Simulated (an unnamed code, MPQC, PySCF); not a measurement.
# What PBE and CCSD(T) cost for C3H3

C3H3 has 6 atoms, and is taken here with a charge of −1 and with spin multiplicity 1. A run at the CCSD(T)/def2-QZVPPD level (285 basis functions) needed 2.8 min in the unnamed code, on 4 threads of an Intel Xeon at 2.5 GHz (Skylake/Cascade Lake).

Neighbour distances: C–C 1.27 to 1.35 Å, C–H 1.09 Å. Single points, computed with the unnamed code. Hardware for each run: 4 threads of an Intel Xeon at 2.5 GHz (Skylake/Cascade Lake).

| Method | Basis | Energy (hartree) | Correlation energy (hartree) | Wall time | Notes |
| --- | --- | --- | --- | --- | --- |
| LDA | def2-TZVPPD | −114.98677 | – | 1.1 s |  |
| PBE-D4 | def2-TZVPPD | −115.92569 | – | 1.5 s |  |
| r²SCAN-D4 | def2-TZVPPD | −116.00398 | – | 5.2 s |  |
| B3LYP-D4 | def2-TZVPPD | −116.09194 | – | 4.4 s |  |
| PBE0-D4 | def2-SVPD (84 functions) | −115.80306 | – | 0.91 s |  |
| ωB97M-V | def2-TZVPPD | −116.02066 | – | 6.1 s |  |
| B2PLYP | def2-TZVPPD | −115.97030 | – | 3.6 s | 3 frozen orbitals |
| CCSD(T) | def2-TZVPPD | −115.81194 | −0.53805 | 28 s | 3 frozen orbitals |
| CCSD(T) | def2-QZVPPD (285 functions) | −115.84264 | −0.56349 | 2.8 min | 3 frozen orbitals |

On like hardware and at like settings, ωB97M-V/def2-TZVPPD took about 4.1 times as long as PBE-D4/def2-TZVPPD, and B2PLYP/def2-TZVPPD about 2.4 times. No ratio to PBE-D4/def2-TZVPPD is drawn for the other higher levels, because of different settings or possibly different loads on the hosts.

Another geometry was used too. Neighbour distances: C–C 1.25 to 1.34 Å, C–H 1.09 Å. Single points with forces, computed with MPQC 2.3.1. Settings: started from an earlier run. Each one ran with 1 thread of an Arm Neoverse V2.

| Method | Basis | Energy (hartree) | Correlation energy (hartree) | HOMO–LUMO gap (eV) | Notes |
| --- | --- | --- | --- | --- | --- |
| PBE | 3-21G (33 functions) | −115.20101 | – | 4.06 |  |
| HF | def2-SVP (57 functions) | −115.12584 | – | 11.89 |  |
| PBE0 | def2-SVP (57 functions) | −115.78016 | – | 6.00 |  |
| MP2 | aug-cc-pVDZ (96 functions) | −115.66335 | −0.42361 | – | 3 frozen orbitals |

No ratio to PBE/3-21G is drawn for PBE0/def2-SVP or MP2/aug-cc-pVDZ, since the runs differ in settings. The highest filled level lies above zero in at least one run, where the extra charge is then held only by the finite basis.

Another geometry was used too. Neighbour distances: C–C 1.28 to 1.36 Å, C–H 1.10 Å. Single points, run with PySCF 2.14.0 (with in-house routines). Settings: ma-def2-TZVP (123 functions); density fitting. Hardware for each run: 1 thread of an Intel Xeon Platinum 8259CL (Cascade Lake).

| Method | Energy (hartree) | HOMO–LUMO gap (eV) |
| --- | --- | --- |
| PBE-D3(BJ) | −115.92619 | 1.83 |
| r²SCAN-D3(BJ) | −116.00383 | 2.52 |
| HF | −115.27259 | 6.18 |
| HSE06 | −115.93781 | 2.52 |

The highest filled level lies above zero in at least one run, where the extra charge is then held only by the finite basis.

The CCSD(T)/def2-QZVPPD run was launched with `dft run input.yaml --threads 4 --pin off --max-ram 10240MiB --backend cpu --events-out ev --progress --plain --runs-dir out`.

Times are wall-clock times, each measured once on a shared host, where other jobs can slow it. The times of the unnamed code are those of a development build of December 2026. Unless noted, its times include a search for a lower state from other starts. Results belong to these settings; their convergence is not shown here.
